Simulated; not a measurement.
# Timings for CHAlBP: r²SCAN, CCSD(T) and more

CHAlBP has 5 atoms, and is taken here with a charge of +1 and with spin multiplicity 2. A run at the CCSD(T)/def2-SVP level (69 basis functions) took 3.9 s, on 1 thread of an Intel Xeon 6975P-C (Granite Rapids). Every run below took under ten seconds.

Neighbour distances include: C–P 1.69 Å, B–P 1.91 Å, Al–C 2.02 Å, B–C 1.47 Å. Single points, run with an electronic-structure code. Settings: unrestricted. Each run used 1 thread of an Intel Xeon 6975P-C (Granite Rapids).

| Method | Basis | Energy (hartree) | Correlation energy (hartree) | Wall time | Notes |
| --- | --- | --- | --- | --- | --- |
| PBE0 | def2-TZVPD (169 functions) | −646.70015 | – | 6.3 s | also forces |
| MP2 | def2-TZVPP (160 functions) | −645.91532 | −0.40869 | 9.3 s | 12 frozen orbitals |
| CCSD(T) | def2-SVP (69 functions) | −645.62415 | −0.38877 | 3.9 s | 12 frozen orbitals |

No ratio to PBE0/def2-TZVPD is drawn for MP2/def2-TZVPP or CCSD(T)/def2-SVP, since the runs differ in settings.

Another geometry was used too. Neighbour distances include: C–P 1.73 Å, B–P 1.88 Å, Al–C 1.96 Å, B–C 1.48 Å. Single point, run with an electronic-structure code. Settings: def2-SVP (69 functions); unrestricted; no search from other starts. r²SCAN-D4 took 1.9 s on 1 thread of an Intel Xeon 6975P-C (Granite Rapids). Result: energy −646.66081 hartree.

The CCSD(T)/def2-SVP run was launched with `dft run input.yaml --threads 1 --pin off --max-ram 2610MiB --events-out events.jsonl --progress --plain --runs-dir runs`.

Each time is the wall time of a single run on a shared host, where other jobs can slow it. The program was a development build of December 2026, and later builds may differ in speed. Unless noted, its times include a search for a lower state from other starts. Results belong to these settings; their convergence is not shown here.
